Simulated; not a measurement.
# C2H5Mg at 6 levels of theory: results, times and hardware

C2H5Mg has 8 atoms, and is taken here with a charge of +1 and with spin multiplicity 1. A run at the CCSD(T)/def2-TZVPP level (164 basis functions) finished in 30 s, on 2 threads of an Arm Neoverse V2. Every run below took under a minute.

Neighbour distances: Mg–C 2.12 to 2.32 Å, C–H 1.09 to 1.11 Å. Single points, run with an electronic-structure code. Settings: def2-TZVPP (164 functions). Each run used 2 threads of an Arm Neoverse V2.

| Method | Energy (hartree) | Correlation energy (hartree) | HOMO–LUMO gap (eV) | Wall time | Notes |
| --- | --- | --- | --- | --- | --- |
| PBE-D4 | −278.65098 | – | – | 1.6 s |  |
| r²SCAN-D4 | −278.80852 | – | – | 2.7 s |  |
| B3LYP-D4 | −278.92748 | – | – | 1.8 s |  |
| PBE0-D4 | −278.68105 | – | 2.64 | 1.7 s |  |
| ωB97M-V | −278.82996 | – | – | 6.5 s |  |
| CCSD(T) | −278.46148 | −0.57556 | – | 30 s | 3 frozen orbitals |

At the same numerical settings on the same kind of machine, r²SCAN-D4 took about 1.7 times as long as PBE-D4, ωB97M-V about 4.2 times and CCSD(T) about 19 times.

The CCSD(T) run was launched with `dft run in.yaml --threads 2 --pin off --events-out ev --progress --plain --max-ram 4352MiB`.

Each time is the wall time of a single run on a shared host, where other jobs can slow it. The times of the program are those of a development build of December 2026. Unless noted, its times include a search for a lower state from other starts. The results hold for the settings shown, and need not be converged.
